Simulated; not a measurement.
# C2H6Cl3InS at 2 levels of theory: results, times and hardware

C2H6Cl3InS has 13 atoms, and is taken here with a charge of +1 and with spin multiplicity 2. A run at the PBE0-D4/def2-TZVP level (296 basis functions) took 17 s, on 4 threads of an Arm Neoverse V1, building on an earlier run. Every run below took under a minute.

Neighbour distances: In–Cl 2.31 to 2.45 Å, C–S 1.80 Å, C–H 1.10 Å. No bond of normal length joins InCl3 and C2H6S, which come within 2.83 Å. Single points, run with an electronic-structure code. Settings: def2-TZVP (296 functions); unrestricted; no search from other starts; core potential; started from an earlier run. Each one ran with 4 threads of an Arm Neoverse V1.
- PBE-D4: 8.5 s; energy −2047.85701 hartree
- PBE0-D4: 17 s; energy −2048.00617 hartree

No cost ratio is given, because of a start from an earlier run.

The PBE0-D4 run was launched with `dft run in.yaml --threads 4 --pin off --events-out ev --progress --plain --max-ram 4787MiB`.

Each time is the wall time of a single run on a shared host, where other jobs can slow it. The program was a development build of December 2026, and later builds may differ in speed. The results hold for the settings shown, and need not be converged.
